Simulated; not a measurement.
# The cost of calculations on EuPb

The system is a crystal of composition EuPb. A run at the HSE06 level (2 atoms, 6×6×6 k mesh) finished in 1.8 min, on 2 threads of an Arm Neoverse V2, building on an earlier run. Every run below took under five minutes.

Cell: 2 atoms, space group Pm-3m, edges of 4.089 Å, angles of 90°, 34.18 Å³ per atom. Single points with forces, stress and populations, run with an electronic-structure code. Settings: plane waves to 420 eV with PAW. Each run used 2 threads of an Arm Neoverse V2.
- PBE+U (8×8×8 mesh; U = 6 eV on Eu; no spin polarisation): 5.5 s; no gap, pressure −2.0 GPa
- HSE06 (6×6×6 mesh; spin-polarised; started from an earlier run; also fields on a grid): 1.8 min; no gap, pressure −1.1 GPa, net moment 7.16 μB

No ratio is drawn from the two times, since the runs differ in settings.

The HSE06 run was launched with `dft run input.yaml --threads 2 --pin off --max-ram 2662MiB --backend cpu --events-out ev --progress --plain --runs-dir out`.

Times are wall-clock times, each measured once on a host shared with other jobs, which makes it rough. The program was a development build of December 2026, and later builds may differ in speed. With spin, its times can include a search for a lower state. Results belong to these settings; their convergence is not shown here.
